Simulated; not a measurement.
# Timings for C7H4: HF and r²SCAN

C7H4 (SMILES C#CC(C#C)C#C) has 11 atoms, and is taken here as neutral and with spin multiplicity 1. A run at the r²SCAN-D4/def2-SVP level (118 basis functions) took 1.5 s, on 2 threads of an Intel Xeon at 2.7 GHz.

Neighbour distances: C–C 1.20 to 1.46 Å, C–H 1.05 to 1.10 Å. Single points, run with an electronic-structure code. Each one ran with 2 threads of an Intel Xeon at 2.7 GHz.
- r²SCAN-D4 (def2-SVP, 118 functions; no search from other starts): 1.5 s; energy −268.53862 hartree
- HF (STO-3G, 39 functions): 0.20 s; energy −263.87282 hartree

No ratio is drawn from the two times, since the runs differ in settings.

The r²SCAN-D4/def2-SVP run was launched with `dft run input.yaml --threads 2 --pin off --max-ram 4350MiB --events-out events.jsonl --progress --plain --runs-dir runs`.

Times are wall-clock times, each measured once on a shared host, where other jobs can slow it. The times of the program are those of a development build of December 2026. Unless noted, its times include a search for a lower state from other starts. Results belong to these settings; their convergence is not shown here.
